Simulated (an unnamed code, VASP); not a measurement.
# VCuO3 at 2 levels of theory: results, times and hardware

The system is a crystal of composition VCuO3. A relaxation of cell and atoms at the r²SCAN+U level (10 atoms, 4×4×4 k mesh) took 3.0 min in the unnamed code, on 2 threads of an Arm Neoverse V2, building on an earlier run.

Starting cell: 10 atoms, space group R-3, edges of 5.126, 5.126 and 5.539 Å, angles of 117.6°, 117.6° and 60°, 10.66 Å³ per atom. Relaxation of cell and atoms, computed with the unnamed code. Further output: DOS, Bader charges, populations and fields on a grid. Settings: plane waves to 500 eV with PAW; a 4×4×4 k mesh; no spin polarisation; started from an earlier run. r²SCAN+U (U = 2.21 eV on Cu, 2.18 eV on V) took 3.0 min on 2 threads of an Arm Neoverse V2. Result: relaxed volume 10.05 Å³/atom, gap 1.01 eV.

Starting cell: 10 atoms, space group R-3, edges of 5.428 Å, angles of 53.7°, 9.63 Å³ per atom. Relaxation of cell and atoms, computed with VASP 6.6.1. Further output: populations. Settings: plane waves to 600 eV with PAW (Cu, O, V_sv); a 5×5×5 k mesh; spin-polarised; PBE+U (U = 3.74 eV on Cu, 4.09 eV on V). Result: relaxed volume 10.45 Å³/atom, gap 1.04 eV.

The r²SCAN+U run was launched with `dft run input.yaml --threads 2 --pin off --max-ram 3584MiB --backend cpu --events-out ev --progress --plain --runs-dir out`.

Each time is the wall time of a single run on a host shared with other jobs, which makes it rough. The times of the unnamed code are those of a development build of December 2026. Gaps are read on the k mesh, which can miss the band edges. The results hold for the settings shown, and need not be converged.
